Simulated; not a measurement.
# CHMg2Te at 2 levels of theory: results, times and hardware

CHMg2Te has 5 atoms, and is taken here as neutral and with spin multiplicity 2. A run at the r²SCAN-D4/def2-SVP level (81 basis functions) needed 4.5 s, on 1 thread of an Intel Xeon 6975P-C (Granite Rapids). Every run below took under ten seconds.

Neighbour distances include: Mg–Te 3.32 to 3.35 Å, C–Te 2.16 Å, Mg–Mg 2.89 Å, Mg–C 2.09 to 2.10 Å. Single points, computed with an electronic-structure code. Settings: unrestricted. Hardware for each run: 1 thread of an Intel Xeon 6975P-C (Granite Rapids).
- r²SCAN-D4 (def2-SVP, 81 functions; no search from other starts; core potential): 4.5 s; energy −706.60184 hartree
- HF (STO-3G, 51 functions): 5.1 s; energy −6979.09341 hartree

No cost ratio is given, since the runs differ in settings. ⟨S²⟩ of the unrestricted determinant reaches 1.60, against 0.75 for a pure spin state.

The r²SCAN-D4/def2-SVP run was launched with `dft run input.yaml --threads 1 --pin off --max-ram 2610MiB --events-out events.jsonl --progress --plain --runs-dir runs`.

Times are wall-clock times, each measured once on a shared host, where other jobs can slow it. The times of the program are those of a development build of December 2026. Unless noted, its times include a search for a lower state from other starts. Results belong to these settings; their convergence is not shown here.
